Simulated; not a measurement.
# SrAl2Te4: results and run times by method

The system is a crystal of composition SrAl2Te4. A run at the HSE06 level (7 atoms, 4×4×4 k mesh) needed 4.2 min, on 4 threads of an Arm Neoverse V1. Every run below took under five minutes.

Cell: 7 atoms, space group I422, edges of 6.823 Å, angles of 104°, 104° and 121.1°, 33.84 Å³ per atom. Single points with forces and stress, computed with an electronic-structure code. Settings: no spin polarisation.
- PBE (plane waves to 420 eV with PAW; 6×6×6 mesh; also bands on a path): 20 s on 4 threads of an Arm Neoverse V1; gap 1.54 eV, pressure 0.6 GPa, largest force 0.213 eV/Å
- r²SCAN (plane waves to 500 eV with PAW; 4×4×4 mesh): 14 s on 2 threads of an Arm Neoverse V2; gap 1.93 eV, pressure 0.0 GPa, largest force 0.006 eV/Å
- HSE06 (plane waves to 420 eV with PAW; 4×4×4 mesh; also bands on a path and fields on a grid): 4.2 min on 4 threads of an Arm Neoverse V1; gap 2.21 eV, pressure −0.4 GPa, largest force 0.044 eV/Å
- PBE0 (plane waves to 420 eV with PAW; 4×4×4 mesh; also bands on a path): 4.1 min on 4 threads of an Arm Neoverse V1; gap 2.86 eV, pressure −0.4 GPa, largest force 0.056 eV/Å

No ratio to PBE is drawn for r²SCAN, HSE06 or PBE0, since the runs differ in hardware or settings.

Starting cell: 7 atoms, space group I422, edges of 6.835 Å, angles of 104°, 104° and 121°, 34.03 Å³ per atom. Relaxation of cell and atoms, run with an electronic-structure code. Further output: fields on a grid. Settings: plane waves to 500 eV with PAW; a 4×4×4 k mesh; no spin polarisation. r²SCAN took 33 s on 4 threads of an Arm Neoverse V1. Result: relaxed volume 33.84 Å³/atom, gap 1.93 eV.

The HSE06 run was launched with `dft run input.yaml --threads 4 --pin off --max-ram 5529MiB --backend cpu --events-out ev --progress --plain --runs-dir out`.

Each time is the wall time of a single run on a host shared with other jobs, which makes it rough. The times of the program are those of a development build of December 2026. Gaps are read on the k mesh, which can miss the band edges. The results hold for the settings shown, and need not be converged.
